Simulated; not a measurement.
# The cost of calculations on BNH4S2

BNH4S2 (SMILES NB(S)S) has 8 atoms, and is taken here as neutral and with spin multiplicity 3, which need not be its ground state. A run at the PBE0/def2-TZVPD level (202 basis functions) needed 27 s, on 2 threads of an Intel Xeon at 2.7 GHz. Every run below took under a minute.

Neighbour distances: B–S 1.84 Å, B–N 1.40 Å, S–H 1.35 Å, N–H 1.01 Å. Single point, computed with an electronic-structure code. Settings: def2-TZVPD (202 functions); unrestricted. PBE0 took 27 s on 2 threads of an Intel Xeon at 2.7 GHz. Result: energy −877.98504 hartree.

Another geometry was used too. Neighbour distances: B–S 1.82 Å, B–N 1.40 Å, S–H 1.34 Å, N–H 1.00 to 1.01 Å. Single point with forces, computed with an electronic-structure code. Settings: aug-pcseg-2 (284 functions); unrestricted. revPBE-D4 took 7.0 s on one NVIDIA H100 GPU and 2 threads of an AMD EPYC 7R13 (Zen 3). Result: energy −878.24592 hartree, dipole 1.36 D.

The PBE0/def2-TZVPD run was launched with `dft run input.yaml --threads 2 --pin off --max-ram 4350MiB --events-out events.jsonl --progress --plain --runs-dir runs`.

Each time is the wall time of a single run on a host shared with other jobs, which makes it rough. Other jobs may have used the GPU too. The times of the program are those of a development build of December 2026. Unless noted, its times include a search for a lower state from other starts. The results hold for the settings shown, and need not be converged.
